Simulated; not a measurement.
# The cost of calculations on C2H7LiO2Si

C2H7LiO2Si has 13 atoms, and is taken here as neutral and with spin multiplicity 1. A run at the r²SCAN-D4/def2-SVP level (118 basis functions) needed 9.0 s, on 2 threads of an AMD EPYC (Zen 3). Every run below took under ten seconds.

Neighbour distances include: Si–O 1.56 Å, Si–C 1.95 Å, Li–Si 2.68 Å, C–O 1.46 Å. Single points, computed with an electronic-structure code. Each run used 2 threads of an AMD EPYC (Zen 3).
- r²SCAN-D4 (def2-SVP, 118 functions; no search from other starts): 9.0 s; energy −527.55310 hartree
- HF (STO-3G, 41 functions): 1.6 s; energy −519.61058 hartree

No cost ratio is given, since the runs differ in settings.

The r²SCAN-D4/def2-SVP run was launched with `dft run input.yaml --threads 2 --pin off --max-ram 4350MiB --events-out events.jsonl --progress --plain --runs-dir runs`.

Times are wall-clock times, each measured once on a host shared with other jobs, which makes it rough. The program was a development build of December 2026, and later builds may differ in speed. Unless noted, its times include a search for a lower state from other starts. The results hold for the settings shown, and need not be converged.
